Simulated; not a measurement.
# CH6GaN: results and run times by method

CH6GaN has 9 atoms, and is taken here as neutral and with spin multiplicity 1. A geometry optimisation at the B3LYP/def2-mTZVP level (92 basis functions) took 75 s, on 2 threads of an Intel Xeon Platinum 8259CL (Cascade Lake). Every run below took under five minutes.

Neighbour distances at the start: Ga–N 1.90 Å, N–H 1.02 Å, C–H 1.09 to 1.10 Å. No bond of normal length joins GaNH2 and CH4, which come within 2.62 Å. Geometry optimisation, run with an electronic-structure code. Settings: def2-mTZVP (92 functions). B3LYP took 75 s on 2 threads of an Intel Xeon Platinum 8259CL (Cascade Lake). Result: energy −2021.42435 hartree, dipole 0.76 D.

Neighbour distances at the start: Ga–N 1.87 Å, N–H 1.02 Å, C–H 1.10 Å. No bond of normal length joins GaNH2 and CH4, which come within 2.47 Å. Geometry optimisation, computed with an electronic-structure code. Settings: def2-SVP (90 functions). r²SCAN-D4 took 26 s on 2 threads of an Arm Neoverse V2. Result: energy −2020.94152 hartree, dipole 1.55 D.

The B3LYP/def2-mTZVP run was launched with `dft run input.yaml --threads 2 --pin off --max-ram 3072MiB --backend cpu --events-out ev --progress --plain --runs-dir out`.

Each time is the wall time of a single run on a host shared with other jobs, which makes it rough. The program was a development build of December 2026, and later builds may differ in speed. Unless noted, its times include a search for a lower state from other starts. The results hold for the settings shown, and need not be converged.
